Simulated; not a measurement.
# C15H14 at 2 levels of theory: results, times and hardware

C15H14 has 29 atoms, and is taken here with a charge of −1 and with spin multiplicity 2. A run at the PBE0-D4/def2-SVP level (280 basis functions) took 78 s, on 4 threads of an Arm Neoverse V2.

Neighbour distances: C–C 1.39 to 1.53 Å, C–H 1.09 to 1.10 Å. Single points, run with an electronic-structure code. Settings: def2-SVP (280 functions); unrestricted; no search from other starts. Hardware for each run: 4 threads of an Arm Neoverse V2.

| Method | Energy (hartree) | Wall time | Notes |
| --- | --- | --- | --- |
| PBE-D4 | −578.90381 | 16 s | started from an earlier run |
| PBE0-D4 | −578.97114 | 78 s |  |

No cost ratio is given, since the runs differ in settings. The highest filled level lies above zero in at least one run, where the extra charge is then held only by the finite basis.

The PBE0-D4 run was launched with `dft run in.yaml --threads 4 --pin off --events-out ev --progress --plain --max-ram 6963MiB`.

Times are wall-clock times, each measured once on a shared host, where other jobs can slow it. The program was a development build of December 2026, and later builds may differ in speed. The results hold for the settings shown, and need not be converged.
